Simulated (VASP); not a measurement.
# The cost of calculations on Os3Co

The system is a crystal of composition Os3Co. A run at the r²SCAN level (4 atoms, 7×7×7 k mesh) finished in 3.6 min in VASP, with 1 MPI rank on an Intel Xeon Platinum 8481C (Sapphire Rapids). Every run below took under ten minutes.

Starting cell: 4 atoms, space group Pm-3m, edges of 3.655 Å, angles of 90°, 12.21 Å³ per atom. Relaxation of cell and atoms, computed with VASP 6.6.1. Settings: plane waves to 600 eV with PAW (Co, Os); a 6×6×6 k mesh; no spin polarisation. PBE took 5.9 min with 1 MPI rank on an Intel Xeon. Result: relaxed volume 13.42 Å³/atom, no gap.

Another cell: 4 atoms, space group Pm-3m, edges of 3.937 Å, angles of 90°, 15.26 Å³ per atom. Single point, computed with VASP 6.6.1. Settings: plane waves to 660 eV with PAW (Co, Os); a 7×7×7 k mesh; no spin polarisation. r²SCAN took 3.6 min with 1 MPI rank on an Intel Xeon Platinum 8481C (Sapphire Rapids). Result: no gap, pressure −40.0 GPa.

The time of r²SCAN includes a first step with PBE, which took 67 s.

Each step of the r²SCAN run was launched with `mpirun -np 1 vasp_std > vasp.out`.

Each time is the wall time of a single run on a host shared with other jobs, which makes it rough. The results hold for the settings shown, and need not be converged.
